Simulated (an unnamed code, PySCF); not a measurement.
# Timings for C3H6F2O: r²SCAN and more

C3H6F2O (SMILES COCC(F)F) has 12 atoms, and is taken here as neutral and with spin multiplicity 1.

Neighbour distances: C–F 1.35 to 1.36 Å, C–O 1.40 to 1.41 Å, C–C 1.53 Å, C–H 1.09 to 1.10 Å. Single points, run with the unnamed code. Each run used 2 threads of an Intel Xeon at 2.7 GHz.

| Method | Basis | Energy (hartree) | Wall time | Notes |
| --- | --- | --- | --- | --- |
| r²SCAN-D4 | def2-SVP (114 functions) | −392.32273 | 2.1 s | no search from other starts |
| HF | STO-3G (36 functions) | −385.61775 | 0.24 s |  |

No cost ratio is given, since the runs differ in settings.

Neighbour distances: C–F 1.35 to 1.36 Å, C–O 1.40 to 1.41 Å, C–C 1.53 Å, C–H 1.09 to 1.10 Å. NMR calculation with field gradients, computed with PySCF 2.14.0 (with in-house routines). Settings: Sadlej pVTZ (198 functions); density fitting; BHandHLYP. Result: mean C shielding 110.8 ppm, mean H shielding 27.99 ppm, HOMO–LUMO gap 9.86 eV.

The r²SCAN-D4/def2-SVP run was launched with `dft run input.yaml --threads 2 --pin off --max-ram 4350MiB --events-out events.jsonl --progress --plain --runs-dir runs`.

Times are wall-clock times, each measured once on a shared host, where other jobs can slow it. The times of the unnamed code are those of a development build of December 2026. Unless noted, its times include a search for a lower state from other starts. Results belong to these settings; their convergence is not shown here.
